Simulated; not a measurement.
# The cost of calculations on C2H8O2Si3

C2H8O2Si3 (SMILES O=C[SiH2][SiH2][SiH2]C=O) has 15 atoms, and is taken here as neutral and with spin multiplicity 3, which need not be its ground state. A run at the PBE0/def2-SVPD level (222 basis functions) took 25 s, on 2 threads of an Arm Neoverse V2. Every run below took under a minute.

Neighbour distances include: Si–Si 2.35 Å, Si–C 1.94 Å, C–O 1.21 Å, Si–H 1.49 to 1.50 Å. Single point, computed with an electronic-structure code. Settings: def2-SVPD (222 functions); unrestricted. PBE0 took 25 s on 2 threads of an Arm Neoverse V2. Result: energy −1098.75849 hartree.

Another geometry was used too. Neighbour distances include: Si–Si 2.32 Å, Si–C 1.92 Å, C–O 1.21 Å, Si–H 1.46 to 1.48 Å. Single point, computed with an electronic-structure code. Settings: def2-SVP (150 functions); unrestricted; no search from other starts. r²SCAN-D4 took 16 s on 2 threads of an Arm Neoverse V2. Result: energy −1099.15906 hartree.

The PBE0/def2-SVPD run was launched with `dft run input.yaml --threads 2 --pin off --max-ram 5220MiB --events-out events.jsonl --progress --plain --runs-dir runs`.

Each time is the wall time of a single run on a shared host, where other jobs can slow it. The program was a development build of December 2026, and later builds may differ in speed. Unless noted, its times include a search for a lower state from other starts. Results belong to these settings; their convergence is not shown here.
